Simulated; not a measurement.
# Timings for C2H8SiSn: r²SCAN, CCSD(T) and more

C2H8SiSn (SMILES C[SiH2][Sn][CH3]) has 12 atoms, and is taken here as neutral and with spin multiplicity 1. A run at the CCSD(T)/def2-SVP level (112 basis functions) needed 15 s, on 2 threads of an Arm Neoverse V2.

Neighbour distances include: Sn–Si 2.68 Å, Sn–C 2.24 Å, Si–C 1.91 Å, Si–H 1.51 to 1.52 Å. Single points, computed with an electronic-structure code. Settings: core potential. Each run used 2 threads of an Arm Neoverse V2.
- MP2 (def2-TZVPP, 266 functions; 11 frozen orbitals): 9.3 s; energy −583.50185 hartree, correlation energy −0.79919 hartree
- CCSD(T) (def2-SVP, 112 functions; 11 frozen orbitals): 15 s; energy −583.07791 hartree, correlation energy −0.57146 hartree

No cost ratio is given, since the runs differ in settings.

Another geometry was used too. Neighbour distances include: Sn–Si 2.63 Å, Sn–C 2.25 Å, Si–C 1.92 Å, Si–H 1.48 Å. Single point, run with an electronic-structure code. Settings: def2-SVP (112 functions); no search from other starts; core potential. r²SCAN-D4 took 2.3 s on 2 threads of an Arm Neoverse V2. Result: energy −584.64528 hartree.

The CCSD(T)/def2-SVP run was launched with `dft run input.yaml --threads 2 --pin off --max-ram 4350MiB --events-out events.jsonl --progress --plain --runs-dir runs`.

Each time is the wall time of a single run on a host shared with other jobs, which makes it rough. The times of the program are those of a development build of December 2026. Unless noted, its times include a search for a lower state from other starts. The results hold for the settings shown, and need not be converged.
